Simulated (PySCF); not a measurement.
# What PBE and B3LYP cost for C13H9F2N3

C13H9F2N3 (SMILES Nc1ccc(-c2nc3cc(F)c(F)cc3[nH]2)cc1) has 27 atoms, and is taken here as neutral and with spin multiplicity 1. An NMR calculation at the B3LYP/pcSseg-1 level (351 basis functions) needed 3.2 min in PySCF, on 1 thread of an AMD EPYC 9R14 (Zen 4). Every run below took under five minutes.

Neighbour distances include: C–F 1.35 Å, C–N 1.31 to 1.38 Å, C–C 1.37 to 1.44 Å, N–H 1.01 Å. NMR calculations, computed with PySCF 2.14.0 (with in-house routines). Settings: pcSseg-1 (351 functions); density fitting. Each one ran with 1 thread of an AMD EPYC 9R14 (Zen 4).
- PBE: 4.0 min; mean C shielding 51.0 ppm, mean H shielding 25.02 ppm, HOMO–LUMO gap 2.95 eV
- B3LYP: 3.2 min; mean C shielding 46.8 ppm, mean H shielding 25.15 ppm, HOMO–LUMO gap 4.23 eV
- PBE0 (also fields on a grid): 4.8 min; mean C shielding 52.9 ppm, mean H shielding 24.91 ppm, HOMO–LUMO gap 4.57 eV

No ratio to PBE is drawn for B3LYP or PBE0, because of different settings or possibly different loads on the hosts. A busy host probably lengthened the runs of PBE, B3LYP and PBE0.

Each time is the wall time of a single run on a shared host, where other jobs can slow it. Results belong to these settings; their convergence is not shown here.
